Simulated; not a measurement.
# In2SiNH2 at 2 levels of theory: results, times and hardware

In2SiNH2 has 6 atoms, and is taken here with a charge of −1 and with spin multiplicity 1. A run at the r²SCAN-D4/def2-SVPD level (124 basis functions) took 2.7 s, on 2 threads of an Intel Xeon Platinum 8259CL (Cascade Lake). Every run below took under ten seconds.

Neighbour distances: In–In 3.52 Å, In–Si 3.11 to 3.12 Å, In–N 2.65 Å, Si–N 1.61 Å. No bond of normal length joins In2SiN, H and H, which come within 2.59 Å. Single points, run with an electronic-structure code. Each one ran with 2 threads of an Intel Xeon Platinum 8259CL (Cascade Lake).

| Method | Basis | Energy (hartree) | HOMO–LUMO gap (eV) | Wall time | Notes |
| --- | --- | --- | --- | --- | --- |
| r²SCAN-D4 | def2-SVPD (124 functions) | −725.65796 | 2.23 | 2.7 s | no search from other starts; core potential |
| HF | STO-3G (70 functions) | −11705.82165 | – | 1.9 s |  |

No ratio is drawn from the two times, since the runs differ in settings.

The r²SCAN-D4/def2-SVPD run was launched with `dft run input.yaml --threads 2 --pin off --max-ram 4350MiB --events-out events.jsonl --progress --plain --runs-dir runs`.

Times are wall-clock times, each measured once on a host shared with other jobs, which makes it rough. The program was a development build of December 2026, and later builds may differ in speed. Unless noted, its times include a search for a lower state from other starts. Results belong to these settings; their convergence is not shown here.
